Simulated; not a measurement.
# C9H21As: results and run times by method

C9H21As has 31 atoms, and is taken here with a charge of +1 and with spin multiplicity 2. A run at the PBE0-D4/def2-TZVP level (453 basis functions) finished in 68 s, on 6 threads of an Intel Xeon at 2.5 GHz.

Neighbour distances: C–As 2.03 Å, C–C 1.53 Å, C–H 1.11 Å. Single points, run with an electronic-structure code. Settings: def2-TZVP (453 functions); unrestricted; no search from other starts. Each run used 6 threads of an Intel Xeon at 2.5 GHz.
- PBE-D4 (started from an earlier run): 29 s; energy −2590.49413 hartree
- HF (started from an earlier run): 64 s; energy −2587.08148 hartree
- PBE0-D4: 68 s; energy −2590.62106 hartree

No ratio to PBE-D4 is drawn for PBE0-D4, since the runs differ in settings.

The PBE0-D4 run was launched with `dft run in.yaml --threads 6 --pin off --events-out ev --progress --plain --max-ram 7833MiB`.

Times are wall-clock times, each measured once on a shared host, where other jobs can slow it. The program was a development build of December 2026, and later builds may differ in speed. The results hold for the settings shown, and need not be converged.
